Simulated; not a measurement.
# Timings for SiO2: PBE, CCSD(T) and more

SiO2 has 3 atoms, and is taken here as neutral and with spin multiplicity 1. A run at the CCSD(T)/def2-TZVPP level (104 basis functions) finished in 1.2 s, on 4 threads of an AMD EPYC 7B13 (Zen 3), building on an earlier run. Every run below took under ten seconds.

Neighbour distances: Si–O 1.65 Å, O–O 1.54 Å. Single points, run with an electronic-structure code. Settings: no search from other starts; started from an earlier run. Each one ran with 4 threads of an AMD EPYC 7B13 (Zen 3).

| Method | Basis | Energy (hartree) | Correlation energy (hartree) | HOMO–LUMO gap (eV) | Dipole (D) | Wall time | Notes |
| --- | --- | --- | --- | --- | --- | --- | --- |
| PBE-D4 | def2-TZVP (99 functions) | −439.64787 | – | 3.22 | 2.50 | 0.40 s | also forces |
| revPBE-D4 | def2-TZVP (99 functions) | −439.84282 | – | 3.22 | – | 0.35 s |  |
| r²SCAN-D4 | def2-TZVP (99 functions) | −439.83564 | – | 3.69 | – | 0.65 s |  |
| PBE0-D4 | def2-TZVP (99 functions) | −439.65247 | – | 5.74 | – | 0.35 s |  |
| PBE-QIDH | def2-TZVP (99 functions) | −439.53692 | – | – | – | 0.70 s | 7 frozen orbitals |
| CCSD(T) | def2-TZVPP (104 functions) | −439.23902 | −0.60221 | – | – | 1.2 s | 7 frozen orbitals |

No ratio to PBE-D4/def2-TZVP is drawn for the higher levels, since the runs differ in settings.

The CCSD(T)/def2-TZVPP run was launched with `dft run in.yaml --threads 4 --pin off --events-out ev --progress --plain --max-ram 3916MiB`.

Each time is the wall time of a single run on a host shared with other jobs, which makes it rough. The times of the program are those of a development build of December 2026. Results belong to these settings; their convergence is not shown here.
